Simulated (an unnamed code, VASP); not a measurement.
# Ba8Hf8O23 at 2 levels of theory: results, times and hardware

The system is a supercell of composition Ba8Hf8O23 with a charge of +2 per cell. A run at the HSE06 level (39 atoms, 1×1×1 shifted k mesh) finished in 15 min in VASP, with 1 MPI rank on an Intel Xeon 6975P-C (Granite Rapids).

Cell: 39 atoms, edges of 8.315 Å, angles of 90°, 14.74 Å³ per atom. Single points with forces and stress, computed with VASP 6.6.1. Settings: plane waves to 520 eV with PAW (Ba_sv, Hf_pv, O); a 1×1×1 shifted k mesh; no spin polarisation; symmetry off. Hardware for each run: 1 MPI rank on an Intel Xeon 6975P-C (Granite Rapids).

| Method | Largest force (eV/Å) | Wall time | Notes |
| --- | --- | --- | --- |
| PBEsol | 0.088 | 2.7 min |  |
| HSE06 | 0.159 | 15 min | PRECFOCK = Fast |

No cost ratio is given, because of possibly different loads on the hosts. The time of HSE06 includes a first step with PBE, which took 2.7 min. A busy host probably lengthened the run of HSE06.

The cell is the same as above. Single point with forces, populations and analysis of states, computed with the unnamed code. Settings: plane waves to 420 eV with PAW; a 1×1×1 shifted k mesh; no spin polarisation; symmetry off. HSE06 result: gap 4.40 eV, largest force 0.086 eV/Å.

Each step of the HSE06 (VASP) run was launched with `mpirun -np 1 vasp_std > vasp.out`.

Times are wall-clock times, each measured once on a host shared with other jobs, which makes it rough. Gaps lie between the cell's highest filled and lowest empty level on the k mesh. The 1×1×1 mesh is coarse, and a denser one would cost more. Results belong to these settings; their convergence is not shown here.
